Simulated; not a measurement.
# How long does CCSD(T) take for C2H8ClNSi?

C2H8ClNSi has 13 atoms, and is taken here as neutral and with spin multiplicity 1. A run at the CCSD(T)/def2-TZVPP level (289 basis functions) finished in 2.0 min, on 8 threads of an Arm Neoverse V2.

Neighbour distances include: Si–Cl 2.08 Å, Si–N 1.70 Å, C–N 1.44 Å, Si–H 1.48 Å. The geometry need not be a minimum. Single points, computed with an electronic-structure code. Each one ran with 8 threads of an Arm Neoverse V2.

| Method | Basis | Energy (hartree) | Correlation energy (hartree) | HOMO–LUMO gap (eV) | Wall time | Notes |
| --- | --- | --- | --- | --- | --- | --- |
| BLYP-D4 | def2-TZVPP (289 functions) | −885.55589 | – | – | 1.3 s |  |
| PBE-D4 | def2-TZVPP (289 functions) | −885.09750 | – | – | 1.3 s |  |
| B97M-V | def2-TZVPP (289 functions) | −885.41189 | – | – | 6.0 s |  |
| r²SCAN-D4 | def2-TZVPP (289 functions) | −885.47603 | – | – | 2.6 s |  |
| B3LYP-D4 | def2-TZVPP (289 functions) | −885.67402 | – | – | 1.6 s |  |
| PBE0-D4 | def2-TZVPP (289 functions) | −885.18409 | – | 7.55 | 1.9 s |  |
| ωB97M-V | def2-TZVPP (289 functions) | −885.49617 | – | – | 5.0 s |  |
| PBE-QIDH | def2-TZVPP (289 functions) | −884.99239 | – | – | 3.4 s | 13 frozen orbitals |
| MP2 | def2-QZVPP (551 functions) | −884.39412 | −0.94417 | – | 15 s | 13 frozen orbitals |
| RPA@PBE | def2-TZVPP (289 functions) | −884.84669 | −1.48510 | – | 3.3 s | 13 frozen orbitals |
| CCSD(T) | def2-TZVPP (289 functions) | −884.39564 | −0.97449 | – | 2.0 min | 13 frozen orbitals |

At the same numerical settings on the same kind of machine, PBE-QIDH/def2-TZVPP took about 2.6 times as long as PBE-D4/def2-TZVPP, RPA@PBE/def2-TZVPP about 2.5 times and CCSD(T)/def2-TZVPP about 93 times. No ratio to PBE-D4/def2-TZVPP is drawn for MP2/def2-QZVPP, since the runs differ in settings.

The CCSD(T)/def2-TZVPP run was launched with `dft run in.yaml --threads 8 --pin off --events-out ev --progress --plain --max-ram 19148MiB`.

Times are wall-clock times, each measured once on a shared host, where other jobs can slow it. The times of the program are those of a development build of December 2026. Unless noted, its times include a search for a lower state from other starts. Results belong to these settings; their convergence is not shown here.
